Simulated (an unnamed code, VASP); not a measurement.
# Timings for Rh18: r²SCAN

The system is an interface cell of composition Rh18. A relaxation of the atoms and part of the cell at the r²SCAN+rVV10 level (18 atoms, 8×5×4 k mesh) finished in 69 s in the unnamed code, on one NVIDIA H100 GPU and 2 threads of an AMD EPYC 7R13 (Zen 3).

Starting cell: 18 atoms, edges of 3.788, 5.989 and 12.459 Å, angles of 90°. Relaxation of the atoms and part of the cell, run with the unnamed code. Settings: plane waves to 500 eV with PAW (an earlier set); an 8×5×4 k mesh; no spin polarisation. r²SCAN+rVV10 took 69 s on one NVIDIA H100 GPU and 2 threads of an AMD EPYC 7R13 (Zen 3). Result: no gap.

Another structure of this composition: 18 atoms, edges of 3.830, 6.056 and 12.598 Å, angles of 90°. Single point with forces, stress and fields on a grid, computed with VASP 6.6.1. Settings: plane waves to 400 eV with PAW (Rh_pv); a 10×6×5 k mesh; no spin polarisation; PBE. Result: no gap, largest force 0.006 eV/Å.

Times are wall-clock times, each measured once on a shared host, where other jobs can slow it. Other jobs may have used the GPU too. The times of the unnamed code are those of a development build of December 2026. The results hold for the settings shown, and need not be converged.
